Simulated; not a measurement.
# C2H6O2SeSi: results and run times by method

C2H6O2SeSi (SMILES C[Se][SiH2]OC=O) has 12 atoms, and is taken here as neutral and with spin multiplicity 1. A run at the CCSD(T)/def2-SVP level (136 basis functions) finished in 25 s, on 4 threads of an Arm Neoverse V2. Every run below took under a minute.

Neighbour distances include: Si–Se 2.25 Å, C–Se 1.97 Å, Si–O 1.73 Å, C–O 1.21 to 1.33 Å. Single points, run with an electronic-structure code. Each one ran with 4 threads of an Arm Neoverse V2.
- MP2 (def2-TZVPP, 298 functions; 18 frozen orbitals): 7.8 s; energy −2919.10764 hartree, correlation energy −1.19029 hartree
- CCSD(T) (def2-SVP, 136 functions; 18 frozen orbitals): 25 s; energy −2918.27842 hartree, correlation energy −1.03941 hartree

No ratio is drawn from the two times, since the runs differ in settings.

Another geometry was used too. Neighbour distances include: Si–Se 2.26 Å, C–Se 1.97 Å, Si–O 1.67 Å, C–O 1.19 to 1.31 Å. Single point, computed with an electronic-structure code. Settings: def2-SVP (136 functions); no search from other starts. r²SCAN-D4 took 2.1 s on 4 threads of an Arm Neoverse V2. Result: energy −2920.66799 hartree.

The CCSD(T)/def2-SVP run was launched with `dft run input.yaml --threads 4 --pin off --max-ram 7830MiB --events-out events.jsonl --progress --plain --runs-dir runs`.

Times are wall-clock times, each measured once on a host shared with other jobs, which makes it rough. The program was a development build of December 2026, and later builds may differ in speed. Unless noted, its times include a search for a lower state from other starts. The results hold for the settings shown, and need not be converged.
